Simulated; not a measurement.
# The cost of calculations on Ag16C2H2

The system is a slab of composition Ag16C2H2. A run at the r²SCAN level (20 atoms, 6×6×1 k mesh) needed 56 s, on 4 threads of an Intel Xeon 6975P-C (Granite Rapids). Every run below took under a minute.

Cell: 20 atoms, edges of 5.784, 5.784 and 23.584 Å, angles of 90°, 90° and 60°. Single points with forces, computed with an electronic-structure code. Settings: a 6×6×1 k mesh; no spin polarisation. Each run used 4 threads of an Intel Xeon 6975P-C (Granite Rapids).

| Method | Basis | Gap (eV) | Largest force (eV/Å) | Wall time |
| --- | --- | --- | --- | --- |
| LDA | PAW, 420 eV | none | 0.668 | 27 s |
| PBE | PAW, 420 eV | none | 0.133 | 26 s |
| r²SCAN | PAW, 500 eV | none | 0.574 | 56 s |

No ratio to PBE is drawn for r²SCAN, since the runs differ in settings.

The r²SCAN run was launched with `dft run input.yaml --threads 4 --pin off --max-ram 8192MiB --backend cpu --events-out ev --progress --plain --runs-dir out`.

Times are wall-clock times, each measured once on a host shared with other jobs, which makes it rough. The times of the program are those of a development build of December 2026. The results hold for the settings shown, and need not be converged.
